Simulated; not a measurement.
# Timings for Nd2Mn3CoSi4: PBE and r²SCAN

The system is a crystal of composition Nd2Mn3CoSi4. A run at the r²SCAN level (10 atoms, 6×6×4 k mesh) took 7.4 min, on 4 threads of an Intel Xeon 6975P-C (Granite Rapids).

Cell: 10 atoms, space group Cm, edges of 3.930, 5.986 and 7.861 Å, angles of 109.2°, 90° and 109.2°, 16.38 Å³ per atom. Single points with forces, stress and populations, run with an electronic-structure code. Settings: a 6×6×4 k mesh; spin-polarised. Hardware for each run: 4 threads of an Intel Xeon 6975P-C (Granite Rapids).

| Method | Basis | Gap (eV) | Pressure (GPa) | Net moment (μB) | Wall time |
| --- | --- | --- | --- | --- | --- |
| PBE | PAW, 420 eV | none | −2.2 | 12.61 | 4.1 min |
| r²SCAN | PAW, 500 eV | none | 0.6 | 13.27 | 7.4 min |

No ratio is drawn from the two times, since the runs differ in settings.

The r²SCAN run was launched with `dft run input.yaml --threads 4 --pin off --max-ram 10240MiB --backend cpu --events-out ev --progress --plain --runs-dir out`.

Times are wall-clock times, each measured once on a host shared with other jobs, which makes it rough. The program was a development build of December 2026, and later builds may differ in speed. Some runs may not have reached the lowest state. Results belong to these settings; their convergence is not shown here.
